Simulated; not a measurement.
# MoO2: results and run times by method

MoO2 has 3 atoms, and is taken here as neutral and with spin multiplicity 5, which need not be its ground state. A run at the RPA@PBE/def2-TZVP level (102 basis functions) finished in 1.6 s, on 4 threads of an Arm Neoverse V1, building on an earlier run. Every run below took under ten seconds.

Neighbour distances: Mo–O 1.75 Å. Single points, run with an electronic-structure code. Settings: unrestricted. Each run used 4 threads of an Arm Neoverse V1.

| Method | Basis | Energy (hartree) | Correlation energy (hartree) | Wall time | Notes |
| --- | --- | --- | --- | --- | --- |
| BLYP-D4 | def2-TZVP (102 functions) | −218.64230 | – | 1.1 s | no search from other starts; core potential; started from an earlier run |
| PBE-D4 | def2-TZVP (102 functions) | −218.54566 | – | 1.1 s | no search from other starts; core potential; started from an earlier run |
| r²SCAN-D4 | def2-TZVP (102 functions) | −218.62877 | – | 2.4 s | no search from other starts; core potential; started from an earlier run |
| HF | STO-3G (37 functions) | −4083.60662 | – | 0.60 s | no search from other starts |
| HSE06-D4 | def2-TZVP (102 functions) | −218.46804 | – | 1.4 s | no search from other starts; core potential; started from an earlier run |
| PBE0-D4 | def2-TZVP (102 functions) | −218.47444 | – | 2.6 s | core potential; started from an earlier run |
| r²SCAN0-D4 | def2-TZVP (102 functions) | −218.53125 | – | 5.5 s | no search from other starts; core potential; started from an earlier run |
| PBE-QIDH | def2-TZVP (102 functions) | −218.34325 | – | 4.5 s | 2 frozen orbitals; no search from other starts; core potential; started from an earlier run |
| MP2 | def2-TZVP (102 functions) | −218.05357 | −0.78341 | 1.9 s | 2 frozen orbitals; no search from other starts; core potential; started from an earlier run |
| RPA@PBE | def2-TZVP (102 functions) | −218.44401 | −1.26555 | 1.6 s | 2 frozen orbitals; no search from other starts; core potential; started from an earlier run |

No ratio to PBE-D4/def2-TZVP is drawn for the higher levels, because of different settings or a start from an earlier run. ⟨S²⟩ of the unrestricted determinant reaches 6.44, against 6.00 for a pure spin state.

The RPA@PBE/def2-TZVP run was launched with `dft run in.yaml --threads 4 --pin off --events-out ev --progress --plain --max-ram 3916MiB`.

Each time is the wall time of a single run on a host shared with other jobs, which makes it rough. The times of the program are those of a development build of December 2026. Unless noted, its times include a search for a lower state from other starts. The results hold for the settings shown, and need not be converged.
